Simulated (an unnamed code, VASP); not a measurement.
# How long does HSE06 take for In3AlSb4?

The system is a crystal of composition In3AlSb4. A run at the HSE06 level (8 atoms, 4×4×2 k mesh) took 1.8 min in the unnamed code, on 4 threads of an Intel Xeon 6975P-C (Granite Rapids).

Cell: 8 atoms, space group P-4m2, edges of 4.567, 4.567 and 12.906 Å, angles of 90°, 33.65 Å³ per atom. Single points with forces, stress and bands on a path, run with the unnamed code. Settings: no spin polarisation. Each one ran with 4 threads of an Intel Xeon 6975P-C (Granite Rapids).

| Method | Basis | k mesh | Gap (eV) | Pressure (GPa) | Largest force (eV/Å) | Wall time |
| --- | --- | --- | --- | --- | --- | --- |
| PBE | PAW, 420 eV | 6×6×2 | 0.02 | 1.4 | 0.054 | 9.8 s |
| r²SCAN | PAW, 500 eV | 6×6×2 | 0.46 | 0.0 | 0.001 | 7.5 s |
| HSE06 | PAW, 420 eV | 4×4×2 | 0.71 | −0.1 | 0.003 | 1.8 min |

No ratio to PBE is drawn for r²SCAN or HSE06, since the runs differ in settings.

Starting cell: 8 atoms, space group P-4m2, edges of 4.620, 4.620 and 13.059 Å, angles of 90°, 34.84 Å³ per atom. Relaxation of cell and atoms, computed with VASP 6.6.1. Settings: plane waves to 550 eV with PAW (Al, In_d, Sb); a 6×6×2 k mesh; no spin polarisation. r²SCAN result: relaxed volume 33.68 Å³/atom, gap 0.45 eV.

r²SCAN includes a first relaxation with PBE.

The HSE06 run was launched with `dft run input.yaml --threads 4 --pin off --max-ram 6451MiB --backend cpu --events-out ev --progress --plain --runs-dir out`.

Times are wall-clock times, each measured once on a host shared with other jobs, which makes it rough. The unnamed code was a development build of December 2026, and later builds may differ in speed. Gaps are read on the k mesh, which can miss the band edges. The results hold for the settings shown, and need not be converged.
